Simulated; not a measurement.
# What PBE and CCSD(T) cost for SiNOCl3

SiNOCl3 (SMILES Cl[Si]Cl.O=NCl) has 6 atoms, and is taken here as neutral and with spin multiplicity 1. A run at the CCSD(T)/pcseg-1 level (100 basis functions) needed 32 s, on 1 thread of an Intel Xeon at 2.5 GHz (Skylake/Cascade Lake). Every run below took under a minute.

Neighbour distances: Si–Cl 2.04 to 2.08 Å, N–Cl 1.82 Å, N–O 1.17 Å. No bond of normal length joins SiCl2 and NOCl, which come within 2.62 Å. Single points, run with an electronic-structure code. Settings: pcseg-1 (100 functions). Each one ran with 1 thread of an Intel Xeon at 2.5 GHz (Skylake/Cascade Lake).

| Method | Energy (hartree) | Correlation energy (hartree) | Wall time | Notes |
| --- | --- | --- | --- | --- |
| PBE | −1799.13275 | – | 8.2 s |  |
| RPBE-D4 | −1799.82537 | – | 6.7 s |  |
| B97M-V | −1799.43482 | – | 34 s |  |
| HF | −1796.50914 | – | 6.3 s |  |
| B3LYP-D3(BJ)-ATM | −1800.02600 | – | 9.1 s |  |
| HSE06-D4 | −1799.19307 | – | 13 s |  |
| ωB97M-V | −1799.80884 | – | 40 s |  |
| B2PLYP | −1799.24340 | – | 22 s | 22 frozen orbitals |
| MP2 | −1797.34776 | −0.83861 | 10 s | 22 frozen orbitals |
| RPA@PBE | −1797.74442 | −1.30054 | 14 s | 22 frozen orbitals |
| CCSD(T) | −1797.41810 | −0.90896 | 32 s | 22 frozen orbitals |

No ratio to PBE is drawn for the higher levels, because of different settings or possibly different loads on the hosts. MP2 gives 92 % of the correlation energy of CCSD(T). A busy host probably lengthened several of these runs.

The CCSD(T) run was launched with `dft run molecule.yaml --threads 1 --pin off --max-ram 2610MiB --events-out events.jsonl --progress --plain --runs-dir runs`.

Each time is the wall time of a single run on a host shared with other jobs, which makes it rough. The program was a development build of December 2026, and later builds may differ in speed. Unless noted, its times include a search for a lower state from other starts. Results belong to these settings; their convergence is not shown here.
